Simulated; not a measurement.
# The cost of calculations on C2H9N3W

C2H9N3W has 15 atoms, and is taken here as neutral and with spin multiplicity 3, which need not be its ground state. A run at the PBE0-D4/def2-TZVP level (249 basis functions) needed 38 s, on 2 threads of an AMD EPYC 7R13 (Zen 3). Every run below took under five minutes.

Neighbour distances include: W–N 1.97 Å, W–C 1.76 Å, C–C 1.47 Å, N–H 1.02 Å. Single points, run with an electronic-structure code. Settings: def2-TZVP (249 functions); unrestricted; no search from other starts; core potential. Hardware for each run: 2 threads of an AMD EPYC 7R13 (Zen 3).

| Method | Energy (hartree) | Wall time | Notes |
| --- | --- | --- | --- |
| PBE-D4 | −312.76043 | 20 s | started from an earlier run |
| r²SCAN-D4 | −312.91306 | 76 s | started from an earlier run |
| PBE0-D4 | −312.71708 | 38 s |  |

No ratio to PBE-D4 is drawn for r²SCAN-D4 or PBE0-D4, because of different settings or a start from an earlier run.

The PBE0-D4 run was launched with `dft run in.yaml --threads 2 --pin off --events-out ev --progress --plain --max-ram 20480MiB --backend cpu`.

Each time is the wall time of a single run on a host shared with other jobs, which makes it rough. The program was a development build of December 2026, and later builds may differ in speed. The results hold for the settings shown, and need not be converged.
